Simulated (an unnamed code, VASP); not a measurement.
H at 3 levels of theory: results, times and hardware

The system is a crystal of composition H. A run at the r²SCAN level (1 atom, 20×20×20 k mesh) took 1.8 s in the unnamed code, on 1 thread of an Arm Neoverse V1.

Cell: 1 atom, space group Fm-3m, edges of 1.614 Å, angles of 60°, 2.97 Å³ per atom. Single points with forces, stress and bands on a path, computed with the unnamed code. Settings: a 20×20×20 k mesh; no spin polarisation. Hardware for each run: 1 thread of an Arm Neoverse V1.

Method  Basis                         Gap (eV)  Pressure (GPa)  Wall time  Notes
LDA     all-electron LAPW             none      −2.4            3.3 s
PBEsol  all-electron LAPW             none      −2.3            3.3 s
r²SCAN  PAW (an earlier set), 500 eV  none      −1.6            1.8 s      also field gradients

No ratio to LDA is drawn for r²SCAN, since the runs differ in settings.

Starting cell: 1 atom, space group Fm-3m, edges of 2.433 Å, angles of 60°, 10.19 Å³ per atom. Relaxations of cell and atoms, run with VASP 6.6.1. Settings: plane waves to 600 eV with PAW (H); an 8×8×8 k mesh; no spin polarisation.

Method  Relaxed volume (Å³/atom)  Gap (eV)  Hardware
PBEsol  2.93                      none      1 MPI rank, Intel Xeon Platinum 8259CL (Cascade Lake)
r²SCAN  2.95                      none      1 MPI rank, AMD EPYC 9R45 (Zen 5)

The r²SCAN (unnamed code) run was launched with:
    dft run input.yaml --threads 1 --pin off --max-ram 2048MiB --backend cpu --events-out ev --progress --plain --runs-dir out

Times are wall-clock times, each measured once on a shared host, where other jobs can slow it. The unnamed code was a development build of December 2026, and later builds may differ in speed. Results belong to these settings; their convergence is not shown here.
